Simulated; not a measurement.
# The cost of calculations on Li4SO

The system is a periodic cell of composition Li4SO. A run at the HSE06 level (96 atoms, 1×1×1 k mesh) needed 3.0 min, on 7 threads of an Arm Neoverse V2. Every run below took under ten minutes.

Cell: 96 atoms, space group P1, edges of 10.347 Å, angles of 90°, 11.54 Å³ per atom. Single point with forces, populations and analysis of states, run with an electronic-structure code. Settings: plane waves to 420 eV with PAW; a 1×1×1 k mesh; no spin polarisation. HSE06 took 3.0 min on 7 threads of an Arm Neoverse V2. Result: gap 4.37 eV, largest force 0.086 eV/Å.

Starting cell: 96 atoms, space group P1, edges of 10.237 Å, angles of 90°, 11.17 Å³ per atom. Relaxation of the atoms and part of the cell, run with an electronic-structure code. Further output: populations. Settings: plane waves to 420 eV with PAW; a 1×1×1 shifted k mesh; no spin polarisation; symmetry off. PBEsol took 6.3 min on 7 threads of an Arm Neoverse V2. Result: relaxed volume 11.54 Å³/atom, gap 3.64 eV.

The HSE06 run was launched with `dft run in.yaml --threads 7 --pin off --max-ram 13300MiB --runs-dir r --events-out ev --progress --plain`.

Times are wall-clock times, each measured once on a shared host, where other jobs can slow it. The times of the program are those of a development build of December 2026. Gaps are read on the k mesh, which can miss the band edges. The results hold for the settings shown, and need not be converged.
